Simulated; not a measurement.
# The cost of calculations on C5H5BrN2

C5H5BrN2 (SMILES C=Cc1c[nH]c(Br)n1) has 13 atoms, and is taken here as neutral and with spin multiplicity 1. A run at the CCSD(T)/def2-SVP level (155 basis functions) needed 2.6 min, on 2 threads of an Intel Xeon at 2.5 GHz (Skylake/Cascade Lake).

Neighbour distances include: C–Br 1.87 Å, C–N 1.30 to 1.38 Å, C–C 1.34 to 1.45 Å, N–H 1.01 Å. Single points, run with an electronic-structure code. Hardware for each run: 2 threads of an Intel Xeon at 2.5 GHz (Skylake/Cascade Lake).
- MP2 (def2-TZVPP, 335 functions; 16 frozen orbitals): 54 s; energy −2875.11076 hartree, correlation energy −1.46760 hartree
- CCSD(T) (def2-SVP, 155 functions; 16 frozen orbitals): 2.6 min; energy −2874.28245 hartree, correlation energy −1.29201 hartree

No ratio is drawn from the two times, since the runs differ in settings.

Another geometry was used too. Neighbour distances include: C–Br 1.86 Å, C–N 1.29 to 1.37 Å, C–C 1.33 to 1.45 Å, N–H 1.01 Å. Single point, computed with an electronic-structure code. Settings: def2-SVP (155 functions); no search from other starts. r²SCAN-D4 took 6.9 s on 2 threads of an Intel Xeon at 2.5 GHz (Skylake/Cascade Lake). Result: energy −2876.46529 hartree, HOMO–LUMO gap 4.35 eV.

The CCSD(T)/def2-SVP run was launched with `dft run input.yaml --threads 2 --pin off --max-ram 5220MiB --events-out events.jsonl --progress --plain --runs-dir runs`.

Each time is the wall time of a single run on a host shared with other jobs, which makes it rough. The program was a development build of December 2026, and later builds may differ in speed. Unless noted, its times include a search for a lower state from other starts. The results hold for the settings shown, and need not be converged.
